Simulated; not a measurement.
# Be3S3 at 2 levels of theory: results, times and hardware

Be3S3 has 6 atoms, and is taken here with a charge of −1 and with spin multiplicity 2. A run at the PBE0-D4/def2-TZVPD level (204 basis functions) needed 10 s, on 2 threads of an Arm Neoverse V2, building on an earlier run.

Neighbour distances: Be–S 1.96 Å, Be–Be 2.20 Å. Single points, computed with an electronic-structure code. Settings: def2-TZVPD (204 functions); unrestricted; no search from other starts; started from an earlier run. Each one ran with 2 threads of an Arm Neoverse V2.

| Method | Energy (hartree) | Wall time |
| --- | --- | --- |
| PBE-D4 | −1238.57888 | 6.0 s |
| PBE0-D4 | −1238.68904 | 10 s |

No cost ratio is given, because of a start from an earlier run. The highest filled level lies above zero in at least one run, where the extra charge is then held only by the finite basis.

The PBE0-D4 run was launched with `dft run in.yaml --threads 2 --pin off --events-out ev --progress --plain --max-ram 4352MiB`.

Each time is the wall time of a single run on a shared host, where other jobs can slow it. The program was a development build of December 2026, and later builds may differ in speed. The results hold for the settings shown, and need not be converged.
